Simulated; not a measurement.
# Timings for C5H7BClN: r²SCAN, CCSD(T) and more

C5H7BClN (SMILES [BH3-][n+]1ccccc1Cl) has 15 atoms, and is taken here as neutral and with spin multiplicity 1. A run at the CCSD(T)/def2-SVP level (151 basis functions) finished in 43 s, on 4 threads of an Arm Neoverse V1. Every run below took under a minute.

Neighbour distances include: C–Cl 1.71 Å, C–N 1.35 Å, C–C 1.39 to 1.40 Å, B–N 1.61 Å. Single points, run with an electronic-structure code. Hardware for each run: 4 threads of an Arm Neoverse V1.
- MP2 (def2-TZVPP, 357 functions; 12 frozen orbitals): 14 s; energy −733.44192 hartree, correlation energy −1.30963 hartree
- CCSD(T) (def2-SVP, 151 functions; 12 frozen orbitals): 43 s; energy −732.83534 hartree, correlation energy −1.16117 hartree

No cost ratio is given, since the runs differ in settings.

Another geometry was used too. Neighbour distances include: C–Cl 1.71 Å, C–N 1.34 Å, C–C 1.38 to 1.39 Å, B–N 1.56 Å. Single point, computed with an electronic-structure code. Settings: def2-SVP (151 functions); no search from other starts. r²SCAN-D4 took 2.4 s on 4 threads of an Arm Neoverse V1. Result: energy −733.99988 hartree.

The CCSD(T)/def2-SVP run was launched with `dft run input.yaml --threads 4 --pin off --max-ram 7830MiB --events-out events.jsonl --progress --plain --runs-dir runs`.

Times are wall-clock times, each measured once on a shared host, where other jobs can slow it. The times of the program are those of a development build of December 2026. Unless noted, its times include a search for a lower state from other starts. Results belong to these settings; their convergence is not shown here.
